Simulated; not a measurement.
# What PBE and CCSD(T) cost for SiNH3S

SiNH3S has 6 atoms, and is taken here as neutral and with spin multiplicity 1. A run at the CCSD(T)/def2-TZVPP level (157 basis functions) took 6.5 s, on 2 threads of an Intel Xeon 6975P-C (Granite Rapids). Every run below took under ten seconds.

Neighbour distances include: Si–S 2.11 Å, Si–N 1.58 Å, S–H 1.34 Å, Si–H 1.47 Å. Single points, computed with an electronic-structure code. Settings: def2-TZVPP (157 functions). Each run used 2 threads of an Intel Xeon 6975P-C (Granite Rapids).

| Method | Energy (hartree) | Correlation energy (hartree) | HOMO–LUMO gap (eV) | Wall time | Notes |
| --- | --- | --- | --- | --- | --- |
| PBE-D4 | −743.91034 | – | – | 0.80 s |  |
| r²SCAN-D4 | −744.20753 | – | – | 1.4 s |  |
| B3LYP-D4 | −744.33768 | – | – | 1.0 s |  |
| PBE0-D4 | −743.96597 | – | 6.24 | 0.95 s |  |
| ωB97M-V | −744.22448 | – | – | 2.8 s |  |
| CCSD(T) | −743.26279 | −0.56087 | – | 6.5 s | 11 frozen orbitals |

With matching settings and hardware, ωB97M-V took about 2.0 times as long as r²SCAN-D4, and CCSD(T) about 4.7 times. No ratio to r²SCAN-D4 is drawn for PBE0-D4, because of a very short run.

The CCSD(T) run was launched with `dft run in.yaml --threads 2 --pin off --events-out ev --progress --plain --max-ram 4352MiB`.

Times are wall-clock times, each measured once on a shared host, where other jobs can slow it. The program was a development build of December 2026, and later builds may differ in speed. Unless noted, its times include a search for a lower state from other starts. Results belong to these settings; their convergence is not shown here.
